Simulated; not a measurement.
# Ga2H6S2: results and run times by method

Ga2H6S2 has 10 atoms, and is taken here as neutral and with spin multiplicity 1. A run at the r²SCAN-D4/def2-SVP level (130 basis functions) needed 3.6 s, on 2 threads of an Arm Neoverse V2. Every run below took under ten seconds.

Neighbour distances: Ga–Ga 2.96 Å, Ga–S 2.20 to 2.41 Å, Ga–H 1.54 to 1.68 Å, S–H 1.34 Å. Single points, run with an electronic-structure code. Each one ran with 2 threads of an Arm Neoverse V2.

| Method | Basis | Energy (hartree) | HOMO–LUMO gap (eV) | Wall time | Notes |
| --- | --- | --- | --- | --- | --- |
| r²SCAN-D4 | def2-SVP (130 functions) | −4648.95252 | 4.83 | 3.6 s | no search from other starts |
| HF | STO-3G (60 functions) | −4591.65715 | – | 0.50 s |  |

No ratio is drawn from the two times, since the runs differ in settings.

The r²SCAN-D4/def2-SVP run was launched with `dft run input.yaml --threads 2 --pin off --max-ram 6090MiB --events-out events.jsonl --progress --plain --runs-dir runs`.

Each time is the wall time of a single run on a shared host, where other jobs can slow it. The program was a development build of December 2026, and later builds may differ in speed. Unless noted, its times include a search for a lower state from other starts. The results hold for the settings shown, and need not be converged.
